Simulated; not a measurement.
# How long does CCSD(T) take for C4H9ClSi2?

C4H9ClSi2 (SMILES C#CC[SiH](Cl)[SiH2]C) has 16 atoms, and is taken here as neutral and with spin multiplicity 1. A run at the CCSD(T)/def2-SVP level (155 basis functions) finished in 37 s, on 4 threads of an Arm Neoverse V1. Every run below took under a minute.

Neighbour distances include: Si–Cl 2.09 Å, Si–Si 2.34 Å, Si–C 1.88 to 1.90 Å, C–C 1.21 to 1.45 Å. Single points, computed with an electronic-structure code. Each one ran with 4 threads of an Arm Neoverse V1.
- MP2 (def2-TZVPP, 376 functions; 19 frozen orbitals): 14 s; energy −1195.25967 hartree, correlation energy −1.08523 hartree
- CCSD(T) (def2-SVP, 155 functions; 19 frozen orbitals): 37 s; energy −1194.61280 hartree, correlation energy −0.97615 hartree

No cost ratio is given, since the runs differ in settings.

Another geometry was used too. Neighbour distances include: Si–Cl 2.05 Å, Si–Si 2.32 Å, Si–C 1.90 to 1.92 Å, C–C 1.20 to 1.44 Å. Single point, run with an electronic-structure code. Settings: def2-SVP (155 functions); no search from other starts. r²SCAN-D4 took 2.7 s on 4 threads of an Arm Neoverse V1. Result: energy −1196.39663 hartree.

The CCSD(T)/def2-SVP run was launched with `dft run input.yaml --threads 4 --pin off --max-ram 7830MiB --events-out events.jsonl --progress --plain --runs-dir runs`.

Times are wall-clock times, each measured once on a host shared with other jobs, which makes it rough. The times of the program are those of a development build of December 2026. Unless noted, its times include a search for a lower state from other starts. Results belong to these settings; their convergence is not shown here.
